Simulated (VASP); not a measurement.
# The cost of calculations on B3N

The system is a crystal of composition B3N. A run at the r²SCAN level (8 atoms, 12×12×8 k mesh) needed 14 min in VASP, with 1 MPI rank on an AMD EPYC (Zen 5).

Cell: 8 atoms, space group P-3m1, edges of 4.222, 4.222 and 4.621 Å, angles of 90°, 90° and 120°, 8.92 Å³ per atom. Single points with forces and stress, computed with VASP 6.6.1. Settings: a 12×12×8 k mesh; no spin polarisation.

| Method | Basis | Gap (eV) | Pressure (GPa) | Largest force (eV/Å) | Wall time | Hardware | Notes |
| --- | --- | --- | --- | --- | --- | --- | --- |
| PBE | PAW (B, N), 600 eV | none | −0.1 | 0.015 | 4.0 min | 1 MPI rank, Intel Xeon |  |
| r²SCAN | PAW (B, N), 660 eV | none | −2.2 | 0.081 | 14 min | 1 MPI rank, AMD EPYC (Zen 5) | also fields on a grid |

No cost ratio is given, since the runs differ in hardware and settings. The time of r²SCAN includes a first step with PBE, which took 3.3 min.

Each step of the r²SCAN run was launched with `mpirun -np 1 vasp_std > vasp.out`.

Each time is the wall time of a single run on a host shared with other jobs, which makes it rough. Results belong to these settings; their convergence is not shown here.
